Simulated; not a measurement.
# C4H4BFSe: results and run times by method

C4H4BFSe (SMILES Bc1c[se]c(F)c1) has 11 atoms, and is taken here as neutral and with spin multiplicity 1. A run at the CCSD(T)/def2-SVP level (136 basis functions) took 77 s, on 2 threads of an Intel Xeon at 2.5 GHz (Skylake/Cascade Lake). Every run below took under five minutes.

Neighbour distances include: C–Se 1.86 to 1.90 Å, C–F 1.33 Å, C–C 1.36 to 1.45 Å, B–C 1.53 Å. Single points, computed with an electronic-structure code. Hardware for each run: 2 threads of an Intel Xeon at 2.5 GHz (Skylake/Cascade Lake).

| Method | Basis | Energy (hartree) | Correlation energy (hartree) | Wall time | Notes |
| --- | --- | --- | --- | --- | --- |
| MP2 | def2-TZVPP (290 functions) | −2679.06445 | −1.24529 | 43 s | 15 frozen orbitals |
| CCSD(T) | def2-SVP (136 functions) | −2678.28616 | −1.08938 | 77 s | 15 frozen orbitals |

No ratio is drawn from the two times, since the runs differ in settings.

Another geometry was used too. Neighbour distances include: C–Se 1.85 to 1.87 Å, C–F 1.34 Å, C–C 1.35 to 1.43 Å, B–C 1.54 Å. Single point, computed with an electronic-structure code. Settings: def2-SVP (136 functions); no search from other starts. r²SCAN-D4 took 6.0 s on 2 threads of an Intel Xeon at 2.5 GHz (Skylake/Cascade Lake). Result: energy −2680.37074 hartree, HOMO–LUMO gap 3.51 eV.

The CCSD(T)/def2-SVP run was launched with `dft run input.yaml --threads 2 --pin off --max-ram 5220MiB --events-out events.jsonl --progress --plain --runs-dir runs`.

Times are wall-clock times, each measured once on a host shared with other jobs, which makes it rough. The program was a development build of December 2026, and later builds may differ in speed. Unless noted, its times include a search for a lower state from other starts. The results hold for the settings shown, and need not be converged.
